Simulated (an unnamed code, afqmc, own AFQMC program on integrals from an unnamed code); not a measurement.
CH3Cl at 14 levels of theory: results, times and hardware

CH3Cl has 5 atoms, and is taken here as neutral and with spin multiplicity 3, which need not be its ground state.

Neighbour distances: Cl–H 1.57 Å, C–H 1.08 to 1.09 Å. The geometry need not be a minimum. Single points, computed with the unnamed code.

Method          Basis                       Energy (hartree)  Correlation energy (hartree)  Wall time  Hardware                                           Notes
PBE             cc-pVDZ (47 functions)      −499.71572        –                             2.5 s      1 thread, Arm Neoverse V2                          unrestricted
revPBE          cc-pVDZ (47 functions)      −499.87294        –                             2.6 s      1 thread, Arm Neoverse V2                          unrestricted
r²SCAN          cc-pVDZ (47 functions)      −499.91433        –                             2.3 s      1 thread, Arm Neoverse V2                          unrestricted
HF              cc-pVDZ (47 functions)      −498.99769        –                             0.30 s     1 thread, Arm Neoverse V2                          unrestricted
B3LYP           cc-pVDZ (47 functions)      −499.98513        –                             1.1 s      1 thread, Arm Neoverse V2                          unrestricted
PBE0            cc-pVDZ (47 functions)      −499.76398        –                             1.3 s      1 thread, Arm Neoverse V2                          unrestricted
ωB97M-V         cc-pVDZ (47 functions)      −499.90210        –                             4.7 s      1 thread, Arm Neoverse V2                          unrestricted
B2PLYP          cc-pVDZ (47 functions)      −499.76692        –                             1.7 s      1 thread, Arm Neoverse V2                          6 frozen orbitals; unrestricted
MP2             cc-pVDZ (47 functions)      −500.50678        −0.25148                      0.24 s     1 thread, Arm Neoverse V2                          6 frozen orbitals; unrestricted; no search from other starts; scalar-relativistic
RPA@PBE         cc-pVDZ (47 functions)      −499.43329        −0.45420                      4.5 s      1 thread, Arm Neoverse V2                          6 frozen orbitals; unrestricted
SC-NEVPT2(4,4)  cc-pVDZ (47 functions)      −499.24951        –                             1.8 s      1 thread, Arm Neoverse V2                          frozen core; restricted open-shell
CCSD(T)         cc-pVDZ (47 functions)      −499.29175        −0.29405                      2.4 s      1 thread, Arm Neoverse V2                          6 frozen orbitals; unrestricted
CCSD(T)         def2-QZVPP (217 functions)  −499.45051        −0.41747                      12 s       1 × NVIDIA H100 + 1 thread, AMD EPYC 7R13 (Zen 3)  6 frozen orbitals; unrestricted
CCSDT(Q)        cc-pVDZ (47 functions)      −499.29286        −0.29516                      39 s       1 thread, Arm Neoverse V2                          6 frozen orbitals; unrestricted

No ratio to PBE/cc-pVDZ is drawn for the higher levels, because of different hardware or settings or searches for a lower state. CCSDT(Q)/cc-pVDZ lies 1.11 millihartree below CCSD(T)/cc-pVDZ.

The geometry is the same as above. Single point, computed with afqmc (an in-house AFQMC program). Settings: cc-pVTZ (106 functions); unrestricted; 14 correlated electrons; integrals made beforehand; AFQMC/CISD (phaseless, with the CISD trial state; statistical error 0.20 millihartree). Result: energy −499.41440 hartree.

The AFQMC/CISD/cc-pVTZ run was launched with:
    afqmc ham --method phaseless --trial cisd --walkers 900 --populations 20 --least-time 60 --time-step 0.005 --steps-per-block 50 --equilibration-blocks 28 --max-blocks 4000 --target-error 0.00022 --factor-cut 1e-05 --start spin_pure --seed 2979 --release-times 0.24,0.51,0.99,1.62,2.4 --release-step 0.03 --release-every 3 --taylor-order 6

Each time is the wall time of a single run on a shared host, where other jobs can slow it. Other jobs may have used the GPU too. The times of the unnamed code are those of a development build of December 2026. Unless noted, its times include a search for a lower state from other starts. The results hold for the settings shown, and need not be converged.
